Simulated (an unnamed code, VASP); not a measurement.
What r²SCAN cost for LuGaAs2

The system is a crystal of composition LuGaAs2. A relaxation of cell and atoms at the r²SCAN+rVV10 level (4 atoms, 6×6×6 k mesh) needed 2.0 min in the unnamed code, on 2 threads of an Arm Neoverse V2.

Starting cell: 4 atoms, space group R3m, edges of 7.570 Å, angles of 31.8°, 26.69 Å³ per atom. Relaxation of cell and atoms, run with the unnamed code. Settings: plane waves to 500 eV with PAW; a 6×6×6 k mesh; no spin polarisation. r²SCAN+rVV10 took 2.0 min on 2 threads of an Arm Neoverse V2. Result: relaxed volume 26.80 Å³/atom, gap 0.84 eV.

The cell is the same as at the start above. Single point with forces, stress and fields on a grid, computed with VASP 6.6.1. Settings: plane waves to 600 eV with PAW (As, Ga_d, Lu); a 6×6×6 k mesh; no spin polarisation; PBEsol. Result: gap 0.47 eV, pressure 0.3 GPa, largest force 0.026 eV/Å.

The r²SCAN+rVV10 run was launched with:
    dft run input.yaml --threads 2 --pin off --max-ram 2211MiB --backend cpu --events-out ev --progress --plain --runs-dir out

Each time is the wall time of a single run on a host shared with other jobs, which makes it rough. The times of the unnamed code are those of a development build of December 2026. Gaps are read on the k mesh, which can miss the band edges. Results belong to these settings; their convergence is not shown here.
